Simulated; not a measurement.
# MgV4MnO12 at 2 levels of theory: results, times and hardware

The system is a periodic cell of composition MgV4MnO12. A run at the r²SCAN level (18 atoms, 4×3×3 k mesh) took 9.2 min, on 2 threads of an Intel Xeon at 2.5 GHz (Skylake/Cascade Lake). Every run below took under ten minutes.

Cell: 18 atoms, space group P1, edges of 6.098, 6.883 and 7.043 Å, angles of 80.7°, 73.5° and 72.1°, 14.93 Å³ per atom. Single points with forces, stress, populations and field gradients, computed with an electronic-structure code. Settings: a 4×3×3 k mesh; spin-polarised. Each run used 2 threads of an Intel Xeon at 2.5 GHz (Skylake/Cascade Lake).
- PBE+U (plane waves to 420 eV with PAW; U = 2.9 eV on Mn): 4.0 min; gap 1.87 eV, pressure −0.2 GPa, largest force 0.725 eV/Å, net moment 5.00 μB
- r²SCAN (plane waves to 500 eV with PAW): 9.2 min; gap 1.57 eV, pressure −4.5 GPa, largest force 0.666 eV/Å, net moment 5.00 μB

No ratio is drawn from the two times, since the runs differ in settings. The forces show that the atoms are well away from equilibrium.

The r²SCAN run was launched with `dft run input.yaml --threads 2 --pin off --max-ram 5120MiB --backend cpu --events-out ev --progress --plain --runs-dir out`.

Times are wall-clock times, each measured once on a host shared with other jobs, which makes it rough. The program was a development build of December 2026, and later builds may differ in speed. With spin, its times can include a search for a lower state. Gaps are read on the k mesh, which can miss the band edges. The results hold for the settings shown, and need not be converged.
